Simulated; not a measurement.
# How long does CCSD(T) take for C2H8FInO?

C2H8FInO (SMILES C[CH2][InH-]([OH2+])[F]) has 13 atoms, and is taken here as neutral and with spin multiplicity 1. A run at the CCSD(T)/def2-SVP level (122 basis functions) finished in 33 s, on 2 threads of an Arm Neoverse V1. Every run below took under a minute.

Neighbour distances include: In–F 2.06 Å, In–O 2.37 Å, In–C 2.16 Å, C–C 1.52 Å. Single points, run with an electronic-structure code. Settings: core potential. Hardware for each run: 2 threads of an Arm Neoverse V1.
- MP2 (def2-TZVPP, 286 functions; 8 frozen orbitals): 9.9 s; energy −445.21738 hartree, correlation energy −1.17421 hartree
- CCSD(T) (def2-SVP, 122 functions; 8 frozen orbitals): 33 s; energy −444.57962 hartree, correlation energy −0.85177 hartree

No cost ratio is given, since the runs differ in settings.

Another geometry was used too. Neighbour distances include: In–F 2.04 Å, In–O 2.44 Å, In–C 2.25 Å, C–C 1.52 Å. Single point, computed with an electronic-structure code. Settings: def2-SVP (122 functions); no search from other starts; core potential. r²SCAN-D4 took 2.6 s on 2 threads of an Arm Neoverse V1. Result: energy −445.99312 hartree, HOMO–LUMO gap 5.58 eV.

The CCSD(T)/def2-SVP run was launched with `dft run input.yaml --threads 2 --pin off --max-ram 5220MiB --events-out events.jsonl --progress --plain --runs-dir runs`.

Each time is the wall time of a single run on a shared host, where other jobs can slow it. The program was a development build of December 2026, and later builds may differ in speed. Unless noted, its times include a search for a lower state from other starts. The results hold for the settings shown, and need not be converged.
